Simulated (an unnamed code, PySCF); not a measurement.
# What BP86 cost for CH9GaN2

CH9GaN2 (SMILES C[NH][GaH2-][NH3+]) has 13 atoms, and is taken here as neutral and with spin multiplicity 1. A run at the CCSD(T)/def2-SVP level (119 basis functions) finished in the unnamed code, on 2 threads of an AMD EPYC (Zen 3).

Neighbour distances include: Ga–N 1.83 to 2.19 Å, C–N 1.46 Å, Ga–H 1.54 Å, N–H 1.02 Å. Single points, computed with PySCF 2.14.0. Each one ran with 1 thread of an Intel Xeon at 2.7 GHz.

| Method | Basis | Energy (hartree) | Correlation energy (hartree) | HOMO–LUMO gap (eV) | Dipole (D) | Wall time | Notes |
| --- | --- | --- | --- | --- | --- | --- | --- |
| BP86 | def2-TZVP (195 functions) | −2078.21963 | – | 3.83 | 4.23 | 3.3 min | also forces |
| r²SCAN | def2-TZVP (195 functions) | −2077.85258 | – | 4.54 | 4.31 | 4.6 min | also forces |
| HF | def2-SVP (119 functions) | −2074.90593 | – | 12.46 | 4.50 | 24 s | also forces |
| B3LYP | 6-31G* (98 functions) | −2077.66092 | – | 5.45 | 4.41 | 70 s | Cartesian functions; also forces |
| PBE0 | def2-SVP (119 functions) | −2077.09710 | – | 6.13 | 4.46 | 97 s | also forces |
| B2PLYP | STO-3G (42 functions) | −2052.71902 | – | – | – | 22 s | 12 frozen orbitals |
| MP2 | 3-21G (67 functions) | −2065.39477 | −0.35646 | – | – | 7.8 s | 12 frozen orbitals; also forces |

At the same numerical settings on the same kind of machine, r²SCAN/def2-TZVP took about 1.4 times as long as BP86/def2-TZVP. No ratio to BP86/def2-TZVP is drawn for the other higher levels, since the runs differ in settings.

Another geometry was used too. Neighbour distances include: Ga–N 1.91 to 2.21 Å, C–N 1.46 Å, Ga–H 1.59 Å, N–H 1.03 to 1.04 Å. Single points, computed with the unnamed code. Hardware for each run: 2 threads of an AMD EPYC (Zen 3).

| Method | Basis | Energy (hartree) | Correlation energy (hartree) | Notes |
| --- | --- | --- | --- | --- |
| MP2 | def2-TZVPP (267 functions) | −2076.20243 | −0.87441 | 12 frozen orbitals |
| CCSD(T) | def2-SVP (119 functions) | −2075.70051 | −0.79563 | 12 frozen orbitals |

The CCSD(T)/def2-SVP run was launched with `dft run input.yaml --threads 2 --pin off --max-ram 4350MiB --events-out events.jsonl --progress --plain --runs-dir runs`.

Times are wall-clock times, each measured once on a host shared with other jobs, which makes it rough. The results hold for the settings shown, and need not be converged.
